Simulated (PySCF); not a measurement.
# C4H2O: results and run times by method

C4H2O (SMILES [C]1=C=C[O+]=C1) has 7 atoms, and is taken here with a charge of +1 and with spin multiplicity 2. A run at the PBE0-D3(BJ)/def2-TZVP level (167 basis functions) took 10 s in PySCF, on 1 thread of an Arm Neoverse V1.

Neighbour distances: C–O 1.35 Å, C–C 1.25 to 1.41 Å, C–H 1.09 Å. Single points, run with PySCF 2.14.0 (with in-house routines). Settings: def2-TZVP (167 functions); unrestricted; density fitting. Hardware for each run: 1 thread of an Arm Neoverse V1.

| Method | Energy (hartree) | Wall time |
| --- | --- | --- |
| LDA | −226.45416 | 11 s |
| PBE0-D3(BJ) | −228.11730 | 10 s |

On like hardware and at like settings, PBE0-D3(BJ) took about as long as LDA.

Times are wall-clock times, each measured once on a host shared with other jobs, which makes it rough. Results belong to these settings; their convergence is not shown here.
